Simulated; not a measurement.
C2H9FInP at 2 levels of theory: results, times and hardware

C2H9FInP has 14 atoms, and is taken here with a charge of +1 and with spin multiplicity 2. A run at the B97/def2-TZVPD level (294 basis functions) finished in 51 s, on 8 threads of an AMD EPYC.

Neighbour distances include: In–P 2.82 Å, In–F 2.02 Å, In–C 2.14 Å, P–H 1.41 to 1.42 Å. Single points, computed with an electronic-structure code. Settings: def2-TZVPD (294 functions); core potential. Each one ran with 8 threads of an AMD EPYC.

Method  Energy (hartree)  Wall time  Notes
LDA     −709.71803        24 s       restricted open-shell; density fitting
B97     −712.66074        51 s       unrestricted; also forces

No ratio is drawn from the two times, since the runs differ in settings.

The B97 run was launched with:
    dft run in.yaml --threads 8 --pin off --events-out ev --progress --plain --max-ram 20889MiB

Each time is the wall time of a single run on a host shared with other jobs, which makes it rough. The times of the program are those of a development build of December 2026. Unless noted, its times include a search for a lower state from other starts. The results hold for the settings shown, and need not be converged.
